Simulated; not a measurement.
# C4H10AlNSi: results and run times by method

C4H10AlNSi has 17 atoms, and is taken here as neutral and with spin multiplicity 1. A run at the r²SCAN-D4/def2-SVP level (156 basis functions) finished in 1.4 s, on 4 threads of an Intel Xeon 6975P-C (Granite Rapids). Every run below took under ten seconds.

Neighbour distances include: Si–C 1.91 Å, Al–N 1.81 Å, Al–C 2.42 Å, C–N 1.25 Å. Single points, run with an electronic-structure code. Each one ran with 4 threads of an Intel Xeon 6975P-C (Granite Rapids).
- r²SCAN-D4 (def2-SVP, 156 functions; no search from other starts): 1.4 s; energy −744.57180 hartree
- HF (STO-3G, 53 functions): 0.20 s; energy −733.75985 hartree

No ratio is drawn from the two times, since the runs differ in settings.

The r²SCAN-D4/def2-SVP run was launched with `dft run input.yaml --threads 4 --pin off --max-ram 7830MiB --events-out events.jsonl --progress --plain --runs-dir runs`.

Times are wall-clock times, each measured once on a host shared with other jobs, which makes it rough. The program was a development build of December 2026, and later builds may differ in speed. Unless noted, its times include a search for a lower state from other starts. Results belong to these settings; their convergence is not shown here.
